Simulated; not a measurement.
# C2H7BO at 2 levels of theory: results, times and hardware

C2H7BO (SMILES [BH2-]1CC[OH+]1) has 11 atoms, and is taken here as neutral and with spin multiplicity 1. A run at the r²SCAN-D4/def2-SVP level (91 basis functions) took 1.2 s, on 2 threads of an Arm Neoverse V2. Every run below took under ten seconds.

Neighbour distances include: C–O 1.45 Å, B–O 1.75 Å, C–C 1.52 Å, B–C 1.63 Å. Single points, run with an electronic-structure code. Each run used 2 threads of an Arm Neoverse V2.

| Method | Basis | Energy (hartree) | Wall time | Notes |
| --- | --- | --- | --- | --- |
| r²SCAN-D4 | def2-SVP (91 functions) | −180.21558 | 1.2 s | no search from other starts |
| HF | STO-3G (27 functions) | −177.09735 | 0.10 s |  |

No cost ratio is given, since the runs differ in settings.

The r²SCAN-D4/def2-SVP run was launched with `dft run input.yaml --threads 2 --pin off --max-ram 4350MiB --events-out events.jsonl --progress --plain --runs-dir runs`.

Each time is the wall time of a single run on a host shared with other jobs, which makes it rough. The program was a development build of December 2026, and later builds may differ in speed. Unless noted, its times include a search for a lower state from other starts. Results belong to these settings; their convergence is not shown here.
